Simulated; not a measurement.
# Timings for Si54O109: PBEsol and HSE06

The system is a supercell of composition Si54O109 with a charge of +1 per cell. A run at the HSE06 level (163 atoms, 1×1×1 shifted k mesh) finished in 4.5 min, on one NVIDIA GB300 GPU and 8 threads of an Arm Neoverse V2. Every run below took under five minutes.

Cell: 163 atoms, edges of 14.852, 14.852 and 10.886 Å, angles of 90°, 90° and 120°, 12.76 Å³ per atom. Single point with forces, populations and analysis of states, computed with an electronic-structure code. Settings: plane waves to 420 eV with PAW; a 1×1×1 shifted k mesh; spin-polarised; symmetry off. HSE06 took 4.5 min on one NVIDIA GB300 GPU and 8 threads of an Arm Neoverse V2. Result: gap 1.99 eV, largest force 1.893 eV/Å, net moment 1.00 μB.

The forces show that the atoms are well away from equilibrium.

Starting cell: 163 atoms, edges of 14.852, 14.852 and 10.886 Å, angles of 90°, 90° and 120°, 12.76 Å³ per atom. Its atoms' positions may differ from those above. Relaxation of the atoms, computed with an electronic-structure code. Further output: populations. Settings: plane waves to 420 eV with PAW; a 1×1×1 shifted k mesh; spin-polarised; symmetry off. PBEsol took 52 s on one NVIDIA GB300 GPU and 8 threads of an Arm Neoverse V2. Result: gap 0.31 eV, net moment 1.00 μB.

The HSE06 run was launched with `dft run in.yaml --threads 8 --pin off --max-ram 118750MiB --runs-dir r --events-out ev --progress --plain --backend cuda --devices 0,`.

Each time is the wall time of a single run on a shared host, where other jobs can slow it. Other jobs may have used the GPU too. The program was a development build of December 2026, and later builds may differ in speed. With spin, its times can include a search for a lower state. Gaps lie between the cell's highest filled and lowest empty level on the k mesh. The results hold for the settings shown, and need not be converged.
